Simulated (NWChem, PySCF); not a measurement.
Timings for C2H2BCl2: HF and more

C2H2BCl2 (SMILES [CH]=CB(Cl)Cl) has 7 atoms, and is taken here as neutral and with spin multiplicity 2.

Neighbour distances: B–Cl 1.72 Å, C–C 1.30 Å, B–C 1.57 Å, C–H 1.07 to 1.09 Å. Single points with forces, run with NWChem 7.3.0. Settings: unrestricted. Hardware for each run: 1 thread of an AMD EPYC 9R14 (Zen 4).

Method  Basis                  Energy (hartree)  Dipole (D)  Wall time  Notes
HF      3-21G (57 functions)   −1015.61259       2.01        5.4 s
B3LYP   6-31G* (87 functions)  −1022.64469       1.10        49 s       Cartesian functions

No ratio is drawn from the two times, since the runs differ in settings. ⟨S²⟩ of the unrestricted determinant reaches 0.97, against 0.75 for a pure spin state.

The geometry is the same as above. Single point, computed with PySCF 2.14.0. Settings: def2-TZVP (179 functions); unrestricted; MP2 (13 frozen orbitals). Result: energy −1021.38597 hartree, correlation energy −0.72958 hartree.

⟨S²⟩ of the unrestricted determinant reaches 0.94, against 0.75 for a pure spin state.

The MP2/def2-TZVP run was launched with:
    OMP_NUM_THREADS=1 python job.py

Times are wall-clock times, each measured once on a host shared with other jobs, which makes it rough. The results hold for the settings shown, and need not be converged.
